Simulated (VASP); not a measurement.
# What PBE and r²SCAN cost for RuAl

The system is a crystal of composition RuAl. A relaxation of cell and atoms at the r²SCAN level (4 atoms, 6×6×4 k mesh) finished in 33 min in VASP, with 1 MPI rank on an AMD EPYC (Zen 5).

Starting cell: 4 atoms, space group P6_3/mmc, edges of 3.454, 3.454 and 4.935 Å, angles of 90°, 90° and 120°, 12.75 Å³ per atom. Relaxations of cell and atoms, run with VASP 6.6.1. Settings: a 6×6×4 k mesh; no spin polarisation.

| Method | Basis | Relaxed volume (Å³/atom) | Gap (eV) | Wall time | Hardware |
| --- | --- | --- | --- | --- | --- |
| PBE | PAW (Al, Ru_pv), 500 eV | 14.04 | none | 12 min | 1 MPI rank, AMD EPYC (Zen 3) |
| r²SCAN | PAW (Al, Ru_pv), 550 eV | 13.77 | none | 33 min | 1 MPI rank, AMD EPYC (Zen 5) |

No ratio is drawn from the two times, since the runs differ in hardware and settings. The time of r²SCAN includes a first relaxation with PBE, which took 4.9 min.

Each step of the r²SCAN run was launched with `mpirun -np 1 vasp_std > vasp.out`.

Times are wall-clock times, each measured once on a host shared with other jobs, which makes it rough. The results hold for the settings shown, and need not be converged.
